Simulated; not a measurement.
# What MP2 and CCSD(T) cost for BGeSiH6Br

BGeSiH6Br has 10 atoms, and is taken here as neutral and with spin multiplicity 1. A run at the CCSD(T)/def2-SVP level (126 basis functions) took 23 s, on 2 threads of an Arm Neoverse V1. Every run below took under a minute.

Neighbour distances include: Ge–Br 2.45 Å, Ge–Si 2.40 Å, B–Br 2.43 Å, B–Si 2.03 Å. Single points, computed with an electronic-structure code. Each run used 2 threads of an Arm Neoverse V1.
- MP2 (def2-TZVPP, 253 functions; 24 frozen orbitals): 9.6 s; energy −4965.68674 hartree, correlation energy −0.77103 hartree
- CCSD(T) (def2-SVP, 126 functions; 24 frozen orbitals): 23 s; energy −4964.92095 hartree, correlation energy −0.71637 hartree

No ratio is drawn from the two times, since the runs differ in settings.

The CCSD(T)/def2-SVP run was launched with `dft run input.yaml --threads 2 --pin off --max-ram 5220MiB --events-out events.jsonl --progress --plain --runs-dir runs`.

Times are wall-clock times, each measured once on a shared host, where other jobs can slow it. The program was a development build of December 2026, and later builds may differ in speed. Unless noted, its times include a search for a lower state from other starts. The results hold for the settings shown, and need not be converged.
